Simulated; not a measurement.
What r²SCAN and HSE06 cost for Na31GaF32

The system is a supercell of composition Na31GaF32 with a charge of +2 per cell. A run at the HSE06 level (64 atoms, 1×1×1 shifted k mesh) finished in 11 s, on one NVIDIA GB200 GPU and 8 threads of an Arm Neoverse V2.

Cell: 64 atoms, edges of 9.260 Å, angles of 90°, 12.41 Å³ per atom. Single points with forces, populations and analysis of states, computed with an electronic-structure code. Settings: a 1×1×1 shifted k mesh; no spin polarisation; symmetry off. Each run used one NVIDIA GB200 GPU and 8 threads of an Arm Neoverse V2.

Method  Basis        Gap (eV)  Largest force (eV/Å)  Wall time
r²SCAN  PAW, 500 eV  6.83      0.085                 2.9 s
HSE06   PAW, 420 eV  8.26      0.137                 11 s

No ratio is drawn from the two times, since the runs differ in settings.

The HSE06 run was launched with:
    dft run in.yaml --threads 8 --pin off --max-ram 118750MiB --runs-dir r --events-out ev --progress --plain --backend cuda --devices 0, --max-vram 170GiB

Each time is the wall time of a single run on a host shared with other jobs, which makes it rough. Other jobs may have used the GPU too. The program was a development build of December 2026, and later builds may differ in speed. Gaps lie between the cell's highest filled and lowest empty level on the k mesh. Results belong to these settings; their convergence is not shown here.
